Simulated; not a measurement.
# Timings for CHIOSi: PBE and PBE0

CHIOSi (SMILES O=C=[SiH]I) has 5 atoms, and is taken here as neutral and with spin multiplicity 1. A geometry optimisation at the PBE0-D4/def2-SVPD level (110 basis functions) took 66 s, on 1 thread of an Arm Neoverse V2. Every run below took under five minutes.

Neighbour distances at the start: Si–I 2.57 Å, Si–C 1.90 Å, C–O 1.15 Å, Si–H 1.53 Å. Geometry optimisations, computed with an electronic-structure code. Settings: def2-SVPD (110 functions); core potential. Each one ran with 1 thread of an Arm Neoverse V2.
- PBE-D4: 16 s; energy −700.67479 hartree, dipole 1.44 D
- PBE0-D4: 66 s; energy −700.71454 hartree, dipole 1.76 D

No cost ratio is given, because of possibly different numbers of steps.

The PBE0-D4 run was launched with `dft run input.yaml --threads 1 --pin off --max-ram 2560MiB --backend cpu --events-out ev --progress --plain --runs-dir out`.

Times are wall-clock times, each measured once on a shared host, where other jobs can slow it. The program was a development build of December 2026, and later builds may differ in speed. Unless noted, its times include a search for a lower state from other starts. Results belong to these settings; their convergence is not shown here.
